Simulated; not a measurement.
Timings for C5H7F3Si: r²SCAN, CCSD(T) and more

C5H7F3Si (SMILES C=C1C(F)CC(F)[SiH]1F) has 16 atoms, and is taken here as neutral and with spin multiplicity 1. A run at the CCSD(T)/def2-SVP level (165 basis functions) finished in 1.7 min, on 4 threads of an Arm Neoverse V1.

Neighbour distances include: Si–F 1.63 Å, Si–C 1.87 to 1.91 Å, C–F 1.37 to 1.40 Å, C–C 1.34 to 1.53 Å. Single points, computed with an electronic-structure code. Each one ran with 4 threads of an Arm Neoverse V1.

Method   Basis                       Energy (hartree)  Correlation energy (hartree)  Wall time  Notes
MP2      def2-TZVPP (388 functions)  −782.59030        −1.67088                      27 s       13 frozen orbitals
CCSD(T)  def2-SVP (165 functions)    −781.62982        −1.40942                      1.7 min    13 frozen orbitals

No ratio is drawn from the two times, since the runs differ in settings.

Another geometry was used too. Neighbour distances include: Si–F 1.62 Å, Si–C 1.88 to 1.92 Å, C–F 1.38 to 1.39 Å, C–C 1.33 to 1.53 Å. Single point, computed with an electronic-structure code. Settings: def2-SVP (165 functions); no search from other starts. r²SCAN-D4 took 3.0 s on 4 threads of an Arm Neoverse V1. Result: energy −783.05921 hartree.

The CCSD(T)/def2-SVP run was launched with:
    dft run input.yaml --threads 4 --pin off --max-ram 7830MiB --events-out events.jsonl --progress --plain --runs-dir runs

Each time is the wall time of a single run on a host shared with other jobs, which makes it rough. The program was a development build of December 2026, and later builds may differ in speed. Unless noted, its times include a search for a lower state from other starts. The results hold for the settings shown, and need not be converged.
